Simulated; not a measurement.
# Timings for CH5BO: PBE, CCSD(T) and more

CH5BO has 8 atoms, and is taken here as neutral and with spin multiplicity 1. A run at the CCSD(T)/def2-TZVPP level (163 basis functions) took 17 s, on 2 threads of an Arm Neoverse V2. Every run below took under a minute.

Neighbour distances: B–O 1.20 Å, B–C 1.53 Å, C–H 1.09 Å, H–H 0.75 Å. No bond of normal length joins CH3BO and H2, which come within 2.95 Å. Single points, run with an electronic-structure code. Each one ran with 2 threads of an Arm Neoverse V2.

| Method | Basis | Energy (hartree) | Correlation energy (hartree) | HOMO–LUMO gap (eV) | Wall time | Notes |
| --- | --- | --- | --- | --- | --- | --- |
| LDA | def2-TZVPP (163 functions) | −140.04100 | – | – | 0.60 s |  |
| PBE-D4 | def2-TZVPP (163 functions) | −141.09650 | – | – | 0.95 s |  |
| B97M-V | def2-TZVPP (163 functions) | −141.26724 | – | – | 4.4 s |  |
| r²SCAN-D4 | def2-TZVPP (163 functions) | −141.19569 | – | – | 1.8 s |  |
| HF | STO-3G (20 functions) | −138.53992 | – | – | 0.10 s |  |
| B3LYP-D4 | def2-TZVPP (163 functions) | −141.29901 | – | – | 1.2 s |  |
| PBE0-D4 | def2-TZVPP (163 functions) | −141.10657 | – | 10.16 | 1.2 s |  |
| ωB97M-V | def2-TZVPP (163 functions) | −141.21137 | – | – | 3.8 s |  |
| PBE-QIDH | def2-TZVPP (163 functions) | −141.08546 | – | – | 2.1 s | 3 frozen orbitals |
| MP2 | def2-QZVPP (321 functions) | −140.99267 | −0.56967 | – | 8.0 s | 3 frozen orbitals |
| RPA@PBE | def2-TZVPP (163 functions) | −141.26271 | −0.87679 | – | 2.3 s | 3 frozen orbitals |
| CCSD(T) | def2-TZVPP (163 functions) | −140.99188 | −0.57627 | – | 17 s | 3 frozen orbitals |

At the same numerical settings on the same kind of machine, PBE-QIDH/def2-TZVPP took about 0.48 times as long as B97M-V/def2-TZVPP, RPA@PBE/def2-TZVPP about 0.52 times and CCSD(T)/def2-TZVPP about 3.9 times. A ratio under one can come from fewer iterations or a quieter host. No ratio to B97M-V/def2-TZVPP is drawn for MP2/def2-QZVPP, since the runs differ in settings.

The CCSD(T)/def2-TZVPP run was launched with `dft run in.yaml --threads 2 --pin off --events-out ev --progress --plain --max-ram 4352MiB`.

Each time is the wall time of a single run on a host shared with other jobs, which makes it rough. The program was a development build of December 2026, and later builds may differ in speed. Unless noted, its times include a search for a lower state from other starts. Results belong to these settings; their convergence is not shown here.
